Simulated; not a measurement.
# SnSiNH4: results and run times by method

SnSiNH4 (SMILES [NH2+]1[SiH][SnH-]1) has 7 atoms, and is taken here as neutral and with spin multiplicity 2. A run at the CCSD(T)/def2-SVP level (78 basis functions) finished in 20 s, on 1 thread of an AMD EPYC 7R43 (Zen 3). Every run below took under a minute.

Neighbour distances include: Sn–Si 2.70 Å, Sn–N 2.45 Å, Si–N 1.86 Å, Sn–H 1.79 Å. Single points, computed with an electronic-structure code. Settings: unrestricted; core potential. Hardware for each run: 1 thread of an AMD EPYC 7R43 (Zen 3).
- PBE0 (def2-TZVPD, 172 functions; also forces): 20 s; energy −560.77478 hartree, dipole 2.08 D
- MP2 (def2-TZVPP, 179 functions; 10 frozen orbitals): 9.6 s; energy −559.70325 hartree, correlation energy −0.63464 hartree
- CCSD(T) (def2-SVP, 78 functions; 10 frozen orbitals): 20 s; energy −559.30371 hartree, correlation energy −0.41163 hartree

No ratio to PBE0/def2-TZVPD is drawn for MP2/def2-TZVPP or CCSD(T)/def2-SVP, since the runs differ in settings.

Another geometry was used too. Neighbour distances include: Sn–Si 2.57 Å, Sn–N 2.47 Å, Si–N 1.82 Å, Sn–H 1.84 Å. Single point, run with an electronic-structure code. Settings: def2-SVP (78 functions); unrestricted; no search from other starts; core potential. r²SCAN-D4 took 4.5 s on 1 thread of an AMD EPYC 7R43 (Zen 3). Result: energy −560.80271 hartree.

The CCSD(T)/def2-SVP run was launched with `dft run input.yaml --threads 1 --pin off --max-ram 2610MiB --events-out events.jsonl --progress --plain --runs-dir runs`.

Times are wall-clock times, each measured once on a host shared with other jobs, which makes it rough. The program was a development build of December 2026, and later builds may differ in speed. Unless noted, its times include a search for a lower state from other starts. The results hold for the settings shown, and need not be converged.
